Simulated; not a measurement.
# Timings for Ge4Te: PBE, MP2 and more

Ge4Te has 5 atoms, and is taken here as neutral and with spin multiplicity 5, which need not be its ground state. A run at the MP2/def2-TZVP level (242 basis functions) needed 19 s, on 4 threads of an Arm Neoverse V2, building on an earlier run. Every run below took under a minute.

Neighbour distances: Ge–Te 2.64 Å, Ge–Ge 2.61 to 2.95 Å. Single points, computed with an electronic-structure code. Settings: def2-TZVP (242 functions); unrestricted; no search from other starts; core potential; started from an earlier run. Each run used 4 threads of an Arm Neoverse V2.
- PBE-D4: 8.0 s; energy −8574.86668 hartree
- r²SCAN-D4: 20 s; energy −8576.16938 hartree
- BHLYP-D4: 20 s; energy −8575.95861 hartree
- PBE0-D4: 18 s; energy −8575.07422 hartree
- MP2 (40 frozen orbitals): 19 s; energy −8569.88244 hartree, correlation energy −1.38352 hartree

No ratio to PBE-D4 is drawn for the higher levels, because of a start from an earlier run.

The MP2 run was launched with `dft run in.yaml --threads 4 --pin off --events-out ev --progress --plain --max-ram 4787MiB`.

Each time is the wall time of a single run on a shared host, where other jobs can slow it. The program was a development build of December 2026, and later builds may differ in speed. Results belong to these settings; their convergence is not shown here.
